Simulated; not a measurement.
BSiH3O2: results and run times by method

BSiH3O2 has 7 atoms, and is taken here with a charge of +1 and with spin multiplicity 2. A run at the CCSD(T)/def2-TZVPP level (177 basis functions) took 2.6 min, on 2 threads of an Arm Neoverse V1. Every run below took under five minutes.

Neighbour distances include: Si–O 1.74 Å, B–Si 1.90 Å, B–O 1.34 to 1.35 Å, Si–H 1.48 Å. Single points, run with an electronic-structure code. Settings: unrestricted. Hardware for each run: 2 threads of an Arm Neoverse V1.

Method     Basis                       Energy (hartree)  Correlation energy (hartree)  Wall time  Notes
PBE-D4     def2-TZVPP (177 functions)  −466.07323        –                             3.7 s
r²SCAN-D4  def2-TZVPP (177 functions)  −466.30244        –                             7.0 s
B3LYP-D4   def2-TZVPP (177 functions)  −466.44277        –                             4.0 s
PBE0-D4    def2-TZVPP (177 functions)  −466.09677        –                             3.9 s
ωB97M-V    def2-TZVPP (177 functions)  −466.33403        –                             14 s
B2PLYP     def2-TZVPP (177 functions)  −466.17300        –                             8.5 s      8 frozen orbitals
MP2        def2-QZVPP (331 functions)  −465.65828        −0.70554                      28 s       8 frozen orbitals
CCSD(T)    def2-TZVPP (177 functions)  −465.63864        −0.70341                      2.6 min    8 frozen orbitals

No ratio to PBE-D4/def2-TZVPP is drawn for the higher levels, because of different settings or searches for a lower state.

The CCSD(T)/def2-TZVPP run was launched with:
    dft run in.yaml --threads 2 --pin off --events-out ev --progress --plain --max-ram 4352MiB

Each time is the wall time of a single run on a host shared with other jobs, which makes it rough. The program was a development build of December 2026, and later builds may differ in speed. Unless noted, its times include a search for a lower state from other starts. The results hold for the settings shown, and need not be converged.
